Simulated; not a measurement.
# SnSi30C32: results and run times by method

The system is a supercell of composition SnSi30C32 with a charge of −1 per cell. A run at the HSE06 level (63 atoms, 1×1×1 shifted k mesh) needed 42 s, on one NVIDIA H100 GPU and 4 threads of an AMD EPYC 7R13 (Zen 3). Every run below took under a minute.

Cell: 63 atoms, edges of 8.714 Å, angles of 90°, 10.50 Å³ per atom. Single point with forces, populations and analysis of states, run with an electronic-structure code. Settings: plane waves to 420 eV with PAW; a 1×1×1 shifted k mesh; spin-polarised; symmetry off. HSE06 took 42 s on one NVIDIA H100 GPU and 4 threads of an AMD EPYC 7R13 (Zen 3). Result: largest force 0.150 eV/Å.

At one k point in this cell, the results of HSE06 may be off.

Starting cell: 63 atoms, edges of 8.714 Å, angles of 90°, 10.50 Å³ per atom. Its atoms' positions may differ from those above. Relaxation of the atoms, run with an electronic-structure code. Further output: populations and fields on a grid. Settings: plane waves to 420 eV with PAW; a 1×1×1 shifted k mesh; spin-polarised; symmetry off. PBEsol took 19 s on one NVIDIA H100 GPU and 4 threads of an AMD EPYC 7R13 (Zen 3). Result: gap 0.54 eV, net moment 3.00 μB.

The HSE06 run was launched with `dft run in.yaml --threads 4 --pin off --max-ram 42750MiB --runs-dir r --events-out ev --progress --plain --backend cuda --devices 0, --max-vram 37GiB`.

Each time is the wall time of a single run on a shared host, where other jobs can slow it. Other jobs may have used the GPU too. The times of the program are those of a development build of December 2026. With spin, its times can include a search for a lower state. Gaps lie between the cell's highest filled and lowest empty level on the k mesh. The 1×1×1 mesh is coarse, and a denser one would cost more. The results hold for the settings shown, and need not be converged.
